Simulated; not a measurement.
# Timings for C4H5BrSeSi: r²SCAN, CCSD(T) and more

C4H5BrSeSi (SMILES [SiH3]c1cc(Br)c[se]1) has 12 atoms, and is taken here as neutral and with spin multiplicity 1. A run at the CCSD(T)/def2-SVP level (163 basis functions) needed 2.7 min, on 2 threads of an Intel Xeon at 2.5 GHz (Skylake/Cascade Lake). Every run below took under five minutes.

Neighbour distances include: C–Br 1.88 Å, C–Se 1.85 to 1.87 Å, Si–C 1.87 Å, C–C 1.37 to 1.43 Å. Single points, computed with an electronic-structure code. Each run used 2 threads of an Intel Xeon at 2.5 GHz (Skylake/Cascade Lake).

| Method | Basis | Energy (hartree) | Correlation energy (hartree) | Wall time | Notes |
| --- | --- | --- | --- | --- | --- |
| MP2 | def2-TZVPP (332 functions) | −5416.92177 | −1.31157 | 60 s | 27 frozen orbitals |
| CCSD(T) | def2-SVP (163 functions) | −5415.89050 | −1.16830 | 2.7 min | 27 frozen orbitals |

No ratio is drawn from the two times, since the runs differ in settings.

Another geometry was used too. Neighbour distances include: C–Br 1.90 Å, C–Se 1.85 to 1.88 Å, Si–C 1.89 Å, C–C 1.36 to 1.41 Å. Single point, computed with an electronic-structure code. Settings: def2-SVP (163 functions); no search from other starts. r²SCAN-D4 took 9.0 s on 2 threads of an Intel Xeon at 2.5 GHz (Skylake/Cascade Lake). Result: energy −5419.67745 hartree, HOMO–LUMO gap 4.12 eV.

The CCSD(T)/def2-SVP run was launched with `dft run input.yaml --threads 2 --pin off --max-ram 5220MiB --events-out events.jsonl --progress --plain --runs-dir runs`.

Each time is the wall time of a single run on a host shared with other jobs, which makes it rough. The times of the program are those of a development build of December 2026. Unless noted, its times include a search for a lower state from other starts. The results hold for the settings shown, and need not be converged.
